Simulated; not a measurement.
# The cost of calculations on C3H15HoSi3

C3H15HoSi3 has 22 atoms, and is taken here as neutral and with spin multiplicity 5, which need not be its ground state. A run at the MP2/def2-SVP level (249 basis functions) finished in 54 s, on 4 threads of an Intel Xeon, building on an earlier run.

Neighbour distances include: Ho–Si 3.05 to 3.51 Å, Ho–C 2.34 to 2.38 Å, Si–C 1.84 to 1.87 Å, Ho–H 2.41 to 2.42 Å. Single points, computed with an electronic-structure code. Settings: unrestricted; no search from other starts; core potential; started from an earlier run. Each run used 4 threads of an Intel Xeon.

| Method | Basis | Energy (hartree) | Correlation energy (hartree) | Dipole (D) | Wall time | Notes |
| --- | --- | --- | --- | --- | --- | --- |
| PBE-D4 | def2-TZVP (387 functions) | −1939.74293 | – | 2.42 | 2.4 min | also forces |
| revPBE-D4 | def2-TZVP (387 functions) | −1940.25318 | – | – | 88 s |  |
| r²SCAN-D4 | def2-TZVP (387 functions) | −1939.82712 | – | – | 5.6 min |  |
| PBE0-D4 | def2-TZVP (387 functions) | −1939.65735 | – | – | 20 min |  |
| PBE-QIDH | def2-TZVP (387 functions) | −1938.74555 | – | – | 9.8 min | 22 frozen orbitals; also forces |
| MP2 | def2-SVP (249 functions) | −1936.13368 | −1.77814 | – | 54 s | 22 frozen orbitals |

No ratio to PBE-D4/def2-TZVP is drawn for the higher levels, because of different settings or a start from an earlier run.

The MP2/def2-SVP run was launched with `dft run in.yaml --threads 4 --pin off --events-out ev --progress --plain --max-ram 9574MiB`.

Times are wall-clock times, each measured once on a shared host, where other jobs can slow it. The times of the program are those of a development build of December 2026. The results hold for the settings shown, and need not be converged.
